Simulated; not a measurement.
# The cost of calculations on AlSi2H6O2Cl

AlSi2H6O2Cl has 12 atoms, and is taken here with a charge of +1 and with spin multiplicity 2. A run at the PBE0/def2-SVPD level (193 basis functions) finished in 83 s, on 2 threads of an Arm Neoverse V1.

Neighbour distances: Al–Cl 2.08 Å, Si–O 1.65 Å, Al–O 1.68 Å, Si–H 1.49 Å. Single point, computed with an electronic-structure code. Settings: def2-SVPD (193 functions); unrestricted. PBE0 took 83 s on 2 threads of an Arm Neoverse V1. Result: energy −1434.36754 hartree.

Another geometry was used too. Neighbour distances: Al–Cl 2.08 Å, Si–O 1.63 Å, Al–O 1.66 Å, Si–H 1.49 Å. Single point with forces, computed with an electronic-structure code. Settings: def2-SVP (130 functions); unrestricted; density fitting. B97M-V took 95 s on 4 threads of an Arm Neoverse V1. Result: energy −1434.65280 hartree.

The PBE0/def2-SVPD run was launched with `dft run input.yaml --threads 2 --pin off --max-ram 6090MiB --events-out events.jsonl --progress --plain --runs-dir runs`.

Each time is the wall time of a single run on a host shared with other jobs, which makes it rough. The program was a development build of December 2026, and later builds may differ in speed. Unless noted, its times include a search for a lower state from other starts. The results hold for the settings shown, and need not be converged.
